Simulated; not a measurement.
How long does CCSD(T) take for C3H4Si?

C3H4Si has 8 atoms, and is taken here as neutral and with spin multiplicity 1. A run at the CCSD(T)/def2-TZVPP level (191 basis functions) finished in 37 s, on 2 threads of an Arm Neoverse V2. Every run below took under a minute.

Neighbour distances: Si–C 1.72 Å, C–C 1.21 to 1.40 Å, Si–H 1.48 Å, C–H 1.06 to 1.09 Å. Single points, run with an electronic-structure code. Settings: def2-TZVPP (191 functions). Each one ran with 2 threads of an Arm Neoverse V2.

Method     Energy (hartree)  Correlation energy (hartree)  HOMO–LUMO gap (eV)  Wall time  Notes
PBE-D4     −405.84404        –                             –                   1.6 s
r²SCAN-D4  −406.04446        –                             –                   3.3 s
B3LYP-D4   −406.18134        –                             –                   2.0 s
PBE0-D4    −405.87587        –                             4.32                2.2 s
ωB97M-V    −406.06676        –                             –                   7.0 s
CCSD(T)    −405.43423        −0.64410                      –                   37 s       8 frozen orbitals

With matching settings and hardware, r²SCAN-D4 took about 2.0 times as long as PBE-D4, ωB97M-V about 4.2 times and CCSD(T) about 22 times.

The CCSD(T) run was launched with:
    dft run in.yaml --threads 2 --pin off --events-out ev --progress --plain --max-ram 4352MiB

Each time is the wall time of a single run on a host shared with other jobs, which makes it rough. The times of the program are those of a development build of December 2026. Unless noted, its times include a search for a lower state from other starts. The results hold for the settings shown, and need not be converged.
